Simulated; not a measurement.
# The cost of calculations on Ga5H13O14

Ga5H13O14 has 32 atoms, and is taken here as neutral and with spin multiplicity 3, which need not be its ground state. A run at the PBE0-D4/def2-TZVP level (752 basis functions) finished in 58 s, on one NVIDIA H100 GPU and 2 threads of an AMD EPYC 7R13 (Zen 3). Every run below took under a minute.

Neighbour distances: Ga–Ga 2.86 Å, Ga–O 1.77 to 2.12 Å, O–H 0.97 to 1.03 Å. Single points, run with an electronic-structure code. Settings: def2-TZVP (752 functions); unrestricted; no search from other starts; density fitting. Each one ran with one NVIDIA H100 GPU and 2 threads of an AMD EPYC 7R13 (Zen 3).
- PBE-D4 (started from an earlier run): 39 s; energy −10683.69684 hartree
- PBE0-D4: 58 s; energy −10683.83601 hartree

No cost ratio is given, since the runs differ in settings. A busy host probably lengthened the run of PBE-D4.

The PBE0-D4 run was launched with `dft run in.yaml --threads 2 --pin off --events-out ev --progress --plain --max-ram 32768MiB --backend cuda --devices 0, --max-vram 18GiB`.

Times are wall-clock times, each measured once on a shared host, where other jobs can slow it. Other jobs may have used the GPU too. The program was a development build of December 2026, and later builds may differ in speed. Results belong to these settings; their convergence is not shown here.
